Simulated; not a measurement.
# The cost of calculations on InAlAs2

The system is a crystal of composition InAlAs2. A run at the G₀W₀@PBE level (4 atoms, 4×4×4 k mesh) needed 2.0 min, on one NVIDIA H100 GPU and 2 threads of an AMD EPYC 7R13 (Zen 3). Every run below took under five minutes.

Cell: 4 atoms, space group R3m, edges of 7.220 Å, angles of 33.5°, 25.57 Å³ per atom. Single points, computed with an electronic-structure code. Settings: no spin polarisation.

| Method | Basis | k mesh | Gap (eV) | Pressure (GPa) | Largest force (eV/Å) | Wall time | Hardware | Notes |
| --- | --- | --- | --- | --- | --- | --- | --- | --- |
| PBE | PAW, 420 eV | 6×6×6 | 0.55 | 1.9 | 0.053 | 4.0 s | 4 threads, Arm Neoverse N1 | also forces and stress |
| r²SCAN | PAW, 500 eV | 6×6×6 | 1.06 | 0.0 | 0.005 | 9.7 s | 2 threads, Arm Neoverse V2 | also forces and stress |
| HSE06 | PAW, 420 eV | 4×4×4 | 1.36 | 0.1 | 0.014 | 43 s | 4 threads, Intel Xeon 6975P-C (Granite Rapids) | also forces, stress and bands on a path |
| G₀W₀@HSE06 | PAW, 420 eV | 4×4×4 | 1.63 | – | – | 2.1 min | 1 × NVIDIA H100 + 2 threads, AMD EPYC 7R13 (Zen 3) | 560 empty bands; screening to 180 eV; contour deformation |
| G₀W₀@PBE | PAW, 420 eV | 4×4×4 | 1.16 | – | – | 2.0 min | 1 × NVIDIA H100 + 2 threads, AMD EPYC 7R13 (Zen 3) | 1087 empty bands; screening to 260 eV; contour deformation |
| G₀W₀@PBE0 | PAW, 420 eV | 4×4×4 | 1.81 | – | – | 2.5 min | 1 × NVIDIA H100 + 2 threads, AMD EPYC 7R13 (Zen 3) | 560 empty bands; screening to 180 eV; contour deformation |

No ratio to PBE is drawn for the higher levels, since the runs differ in hardware and settings. The 1.63 eV of G₀W₀@HSE06 is a quasiparticle gap; its starting point has 1.36 eV.

Starting cell: 4 atoms, space group R3m, edges of 7.138 Å, angles of 33.6°, 24.76 Å³ per atom. Relaxation of cell and atoms, run with an electronic-structure code. Settings: plane waves to 500 eV with PAW; a 6×6×6 k mesh; no spin polarisation. r²SCAN took 40 s on 2 threads of a virtual AMD Turin (Zen 5). Result: relaxed volume 25.56 Å³/atom, gap 1.06 eV.

The r²SCAN (relaxation) run was launched with `dft run input.yaml --threads 2 --pin off --max-ram 5120MiB --backend cpu --events-out ev --progress --plain --runs-dir out`.

Times are wall-clock times, each measured once on a shared host, where other jobs can slow it. Other jobs may have used the GPU too. The times of the program are those of a development build of December 2026. Gaps are read on the k mesh, which can miss the band edges. The results hold for the settings shown, and need not be converged.
